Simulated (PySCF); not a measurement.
# What CAM-B3LYP and PBE0 cost for PH6O2F

PH6O2F (SMILES FP.O.O) has 10 atoms, and is taken here as neutral and with spin multiplicity 1. An NMR calculation at the PBE0/pcSseg-2 level (235 basis functions) finished in 25 s in PySCF, on 1 thread of an AMD EPYC 7R43 (Zen 3). Every run below took under a minute.

Neighbour distances: P–F 1.66 Å, P–H 1.42 Å, O–H 0.96 to 0.98 Å. No bond of normal length joins PH2F, H2O and H2O, which come within 1.83 Å. TDDFT calculation with polarisability, computed with PySCF 2.14.0 (with in-house routines). Settings: def2-SVPD (141 functions); density fitting. CAM-B3LYP (6 singlets and 2 triplets) took 13 s on 1 thread of an AMD EPYC 7R43 (Zen 3). Result: lowest singlet excitation 6.25 eV, HOMO–LUMO gap 9.74 eV.

The geometry is the same as above. NMR calculation with field gradients, run with PySCF 2.14.0 (with in-house routines). Settings: pcSseg-2 (235 functions); density fitting. PBE0 took 25 s on 1 thread of an AMD EPYC 7R43 (Zen 3). Result: mean H shielding 27.37 ppm, HOMO–LUMO gap 7.55 eV.

Each time is the wall time of a single run on a host shared with other jobs, which makes it rough. The results hold for the settings shown, and need not be converged.
